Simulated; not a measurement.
The cost of calculations on SrCa3Se4

The system is a crystal of composition SrCa3Se4. A run at the r²SCAN level (8 atoms, 6×6×6 k mesh) needed 31 s, on 2 threads of an Arm Neoverse V2. Every run below took under a minute.

Cell: 8 atoms, space group I4/mmm, edges of 7.376 Å, angles of 131.7°, 131.7° and 70.7°, 27.38 Å³ per atom. Single points with forces, stress and bands on a path, run with an electronic-structure code. Settings: a 6×6×6 k mesh; no spin polarisation. Each one ran with 2 threads of an Arm Neoverse V2.

Method  Basis        Gap (eV)  Pressure (GPa)  Wall time
PBE     PAW, 420 eV  2.10      0.5             15 s
r²SCAN  PAW, 500 eV  2.56      0.0             31 s

No cost ratio is given, since the runs differ in settings.

The r²SCAN run was launched with:
    dft run input.yaml --threads 2 --pin off --max-ram 3686MiB --backend cpu --events-out ev --progress --plain --runs-dir out

Times are wall-clock times, each measured once on a shared host, where other jobs can slow it. The times of the program are those of a development build of December 2026. Gaps are read on the k mesh, which can miss the band edges. The results hold for the settings shown, and need not be converged.
